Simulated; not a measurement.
# Timings for C4H6N2S: r²SCAN, CCSD(T) and more

C4H6N2S (SMILES Cc1nccn1S) has 13 atoms, and is taken here as neutral and with spin multiplicity 1. A run at the CCSD(T)/def2-SVP level (132 basis functions) took 21 s, on 2 threads of an Intel Xeon Platinum 8488C (Sapphire Rapids).

Neighbour distances include: N–S 1.72 Å, C–N 1.31 to 1.39 Å, C–C 1.37 to 1.49 Å, S–H 1.36 Å. Single points, run with an electronic-structure code. Each one ran with 2 threads of an Intel Xeon Platinum 8488C (Sapphire Rapids).

| Method | Basis | Energy (hartree) | Correlation energy (hartree) | Wall time | Notes |
| --- | --- | --- | --- | --- | --- |
| MP2 | def2-TZVPP (312 functions) | −662.70171 | −1.22551 | 11 s | 11 frozen orbitals |
| CCSD(T) | def2-SVP (132 functions) | −662.12194 | −1.07934 | 21 s | 11 frozen orbitals |

No cost ratio is given, since the runs differ in settings.

Another geometry was used too. Neighbour distances include: N–S 1.70 Å, C–N 1.30 to 1.38 Å, C–C 1.36 to 1.48 Å, S–H 1.34 Å. Single point, computed with an electronic-structure code. Settings: def2-SVP (132 functions); no search from other starts. r²SCAN-D4 took 2.0 s on 2 threads of an Intel Xeon Platinum 8488C (Sapphire Rapids). Result: energy −663.21444 hartree, HOMO–LUMO gap 4.69 eV.

The CCSD(T)/def2-SVP run was launched with `dft run input.yaml --threads 2 --pin off --max-ram 5220MiB --events-out events.jsonl --progress --plain --runs-dir runs`.

Times are wall-clock times, each measured once on a host shared with other jobs, which makes it rough. The program was a development build of December 2026, and later builds may differ in speed. Unless noted, its times include a search for a lower state from other starts. Results belong to these settings; their convergence is not shown here.
